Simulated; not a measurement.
# AlH2Cl2: results and run times by method

AlH2Cl2 has 5 atoms, and is taken here as neutral and with spin multiplicity 2. A geometry optimisation at the B3LYP/cc-pVDZ level (64 basis functions) needed 33 s, on 1 thread of an Arm Neoverse V1. Every run below took under a minute.

Neighbour distances at the start: Al–Cl 2.10 to 2.19 Å, Al–H 1.56 Å. No bond of normal length joins AlHCl2 and H, which come within 2.57 Å. Geometry optimisation, run with an electronic-structure code. Settings: cc-pVDZ (64 functions); unrestricted. BHLYP took 15 s on 2 threads of an Arm Neoverse V1. Result: energy −1164.07106 hartree, dipole 1.35 D.

Neighbour distances at the start: Al–Cl 2.12 Å, Al–H 1.57 Å. No bond of normal length joins AlHCl2 and H, which come within 1.86 Å. Geometry optimisation, computed with an electronic-structure code. Settings: cc-pVDZ (64 functions); unrestricted. B3LYP took 33 s on 1 thread of an Arm Neoverse V1. Result: energy −1164.11626 hartree, dipole 1.26 D.

The B3LYP run was launched with `dft run input.yaml --threads 1 --pin off --max-ram 2048MiB --backend cpu --events-out ev --progress --plain --runs-dir out`.

Times are wall-clock times, each measured once on a shared host, where other jobs can slow it. The program was a development build of December 2026, and later builds may differ in speed. Unless noted, its times include a search for a lower state from other starts. Results belong to these settings; their convergence is not shown here.
